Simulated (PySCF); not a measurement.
# How long does PBE0 take for C3H9NOS?

C3H9NOS (SMILES CS(=O)CCN) has 15 atoms, and is taken here as neutral and with spin multiplicity 1. An NMR calculation at the PBE0/pcSseg-1 level (154 basis functions) finished in 22 s in PySCF, on 1 thread of an Arm Neoverse V1. Every run below took under five minutes.

Neighbour distances include: S–O 1.46 Å, C–S 1.85 to 1.86 Å, C–N 1.45 Å, C–C 1.53 Å. NMR calculations, run with PySCF 2.14.0 (with in-house routines). Settings: density fitting. Hardware for each run: 1 thread of an Arm Neoverse V1.
- B97-D (aug-pcSseg-1, 244 functions): 75 s; mean C shielding 126.2 ppm, mean H shielding 29.64 ppm, HOMO–LUMO gap 4.46 eV
- PBE0 (pcSseg-1, 154 functions; also field gradients and fields on a grid): 22 s; mean C shielding 133.6 ppm, mean H shielding 29.71 ppm, HOMO–LUMO gap 7.15 eV

No ratio is drawn from the two times, since the runs differ in settings.

Times are wall-clock times, each measured once on a shared host, where other jobs can slow it. The results hold for the settings shown, and need not be converged.
